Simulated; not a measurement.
# The cost of calculations on C27H18N2Te6

C27H18N2Te6 (SMILES CN(C)c1ccc(-c2ccc(-c3ccc(-c4ccc(-c5ccc(-c6ccc(C#N)[te]6)[te]5)[te]4)[te]3)[te]2)[te]1) has 53 atoms, and is taken here as neutral and with spin multiplicity 1. A run at the RPA@PBE/def2-SVP level (652 basis functions) needed 23 s, on one NVIDIA H100 GPU and 2 threads of an AMD EPYC 7R13 (Zen 3), building on an earlier run. Every run below took under a minute.

Neighbour distances: C–Te 2.10 to 2.12 Å, C–N 1.17 to 1.45 Å, C–C 1.39 to 1.43 Å, C–H 1.09 to 1.11 Å. Single points, run with an electronic-structure code. Settings: no search from other starts. Hardware for each run: one NVIDIA H100 GPU and 2 threads of an AMD EPYC 7R13 (Zen 3).

| Method | Basis | Energy (hartree) | Correlation energy (hartree) | HOMO–LUMO gap (eV) | Dipole (D) | Wall time | Notes |
| --- | --- | --- | --- | --- | --- | --- | --- |
| PBE-D4 | def2-SVP (652 functions) | −2754.99970 | – | 0.95 | – | 6.5 s | density fitting; core potential; started from an earlier run |
| r²SCAN-D4 | def2-SVP (652 functions) | −2756.34726 | – | 1.03 | – | 9.5 s | density fitting; core potential; started from an earlier run |
| HF | STO-3G (325 functions) | −40410.51613 | – | 6.66 | – | 8.5 s |  |
| PBE0-D4 | def2-SVP (652 functions) | −2755.14010 | – | 1.96 | 16.25 | 16 s | density fitting; core potential; started from an earlier run; also forces |
| B2PLYP | def2-SVP (652 functions) | −2753.41105 | – | – | – | 9.5 s | 53 frozen orbitals; density fitting; core potential; started from an earlier run |
| MP2 | def2-SVP (652 functions) | −2747.28166 | −4.65333 | – | – | 39 s | 53 frozen orbitals; core potential; started from an earlier run |
| RPA@PBE | def2-SVP (652 functions) | −2749.39090 | −7.07140 | – | – | 23 s | 53 frozen orbitals; core potential; started from an earlier run |

No ratio to PBE-D4/def2-SVP is drawn for the higher levels, because of different settings or a start from an earlier run.

The RPA@PBE/def2-SVP run was launched with `dft run in.yaml --threads 2 --pin off --events-out ev --progress --plain --max-ram 32768MiB --backend cuda --devices 0, --max-vram 18GiB`.

Times are wall-clock times, each measured once on a shared host, where other jobs can slow it. Other jobs may have used the GPU too. The times of the program are those of a development build of December 2026. The results hold for the settings shown, and need not be converged.
